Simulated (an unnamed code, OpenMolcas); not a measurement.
# InHOCl at 13 levels of theory: results, times and hardware

InHOCl (SMILES [O][InH][Cl]) has 4 atoms, and is taken here as neutral and with spin multiplicity 2. A run at the CCSD(T)/def2-QZVPP level (239 basis functions) finished in 12 s in the unnamed code, on one NVIDIA H100 GPU and 2 threads of an AMD EPYC 7R13 (Zen 3).

Neighbour distances: In–Cl 2.32 Å, In–O 1.99 Å, In–H 1.69 Å. Single points, computed with the unnamed code. Settings: unrestricted; core potential.

| Method | Basis | Energy (hartree) | Correlation energy (hartree) | Dipole (D) | Wall time | Hardware | Notes |
| --- | --- | --- | --- | --- | --- | --- | --- |
| LDA | def2-TZVPP (137 functions) | −723.81853 | – | – | 3.6 s | 2 threads, AMD EPYC 7R13 (Zen 3) |  |
| BLYP-D4 | def2-TZVPP (137 functions) | −726.13175 | – | – | 7.0 s | 2 threads, AMD EPYC 7R13 (Zen 3) |  |
| B97M-V | def2-TZVPP (137 functions) | −726.04267 | – | – | 20 s | 2 threads, AMD EPYC 7R13 (Zen 3) |  |
| r²SCAN-D4 | def2-TZVPP (137 functions) | −726.18741 | – | 2.74 | 12 s | 2 threads, AMD EPYC 7R13 (Zen 3) | also forces |
| HSE06-D4 | def2-TZVPP (137 functions) | −725.93720 | – | – | 9.5 s | 2 threads, AMD EPYC 7R13 (Zen 3) |  |
| LC-ωPBE | def2-TZVPP (137 functions) | −726.03749 | – | – | 6.5 s | 2 threads, AMD EPYC 7R13 (Zen 3) |  |
| PBE0-D4 | def2-TZVPP (137 functions) | −725.94966 | – | – | 9.5 s | 2 threads, AMD EPYC 7R13 (Zen 3) |  |
| B2PLYP | def2-TZVPP (137 functions) | −725.78685 | – | – | 13 s | 2 threads, AMD EPYC 7R13 (Zen 3) | 10 frozen orbitals |
| RPA@PBE | def2-TZVPP (137 functions) | −725.18456 | −1.03315 | – | 10 s | 2 threads, AMD EPYC 7R13 (Zen 3) | 10 frozen orbitals |
| CCSD(T) | def2-TZVPP (137 functions) | −724.91376 | −0.70236 | – | 5.5 s | 1 × NVIDIA H100 + 2 threads, AMD EPYC 7R13 (Zen 3) | 10 frozen orbitals |
| CCSD(T) | def2-QZVPP (239 functions) | −725.13847 | −0.90916 | – | 12 s | 1 × NVIDIA H100 + 2 threads, AMD EPYC 7R13 (Zen 3) | 10 frozen orbitals |

No ratio to LDA/def2-TZVPP is drawn for the higher levels, because of different hardware or settings or searches for a lower state.

Another geometry was used too. Neighbour distances: In–Cl 2.32 Å, In–O 1.88 Å, In–H 1.69 Å. Single points, computed with OpenMolcas 26.06. Settings: unrestricted; core potential. Each one ran with 1 thread of an Arm Neoverse N1.

| Method | Basis | Energy (hartree) | Dipole (D) | Notes |
| --- | --- | --- | --- | --- |
| SOGGA11 | def2-SVPD (90 functions) | −725.89302 | – | RICD fitting |
| HF | def2-SVP (63 functions) | −723.92246 | 3.98 | also forces |
| PBE0 | def2-SVP (63 functions) | −725.67188 | 3.40 | also forces |

The CCSD(T)/def2-QZVPP run was launched with `dft run in.yaml --threads 2 --pin off --events-out ev --progress --plain --max-ram 22528MiB --backend cuda --devices 0, --max-vram 18GiB`.

Each time is the wall time of a single run on a host shared with other jobs, which makes it rough. Other jobs may have used the GPU too. The unnamed code was a development build of December 2026, and later builds may differ in speed. Unless noted, its times include a search for a lower state from other starts. Results belong to these settings; their convergence is not shown here.
